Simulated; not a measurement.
# What r²SCAN and CCSD(T) cost for C6H5ClFN

C6H5ClFN (SMILES N#CC1=C(F)C(Cl)CC1) has 14 atoms, and is taken here as neutral and with spin multiplicity 1. A run at the CCSD(T)/def2-SVP level (155 basis functions) took 59 s, on 4 threads of an Arm Neoverse V1. Every run below took under a minute.

Neighbour distances include: C–Cl 1.84 Å, C–F 1.32 Å, C–N 1.18 Å, C–C 1.36 to 1.55 Å. Single points, computed with an electronic-structure code. Hardware for each run: 4 threads of an Arm Neoverse V1.

| Method | Basis | Energy (hartree) | Correlation energy (hartree) | Wall time | Notes |
| --- | --- | --- | --- | --- | --- |
| MP2 | def2-TZVPP (360 functions) | −845.21076 | −1.58176 | 16 s | 13 frozen orbitals |
| CCSD(T) | def2-SVP (155 functions) | −844.39363 | −1.36554 | 59 s | 13 frozen orbitals |

No cost ratio is given, since the runs differ in settings.

Another geometry was used too. Neighbour distances include: C–Cl 1.81 Å, C–F 1.33 Å, C–N 1.15 Å, C–C 1.34 to 1.54 Å. Single point, computed with an electronic-structure code. Settings: def2-SVP (155 functions); no search from other starts. r²SCAN-D4 took 2.4 s on 4 threads of an Arm Neoverse V1. Result: energy −845.73769 hartree.

The CCSD(T)/def2-SVP run was launched with `dft run input.yaml --threads 4 --pin off --max-ram 7830MiB --events-out events.jsonl --progress --plain --runs-dir runs`.

Each time is the wall time of a single run on a shared host, where other jobs can slow it. The times of the program are those of a development build of December 2026. Unless noted, its times include a search for a lower state from other starts. Results belong to these settings; their convergence is not shown here.
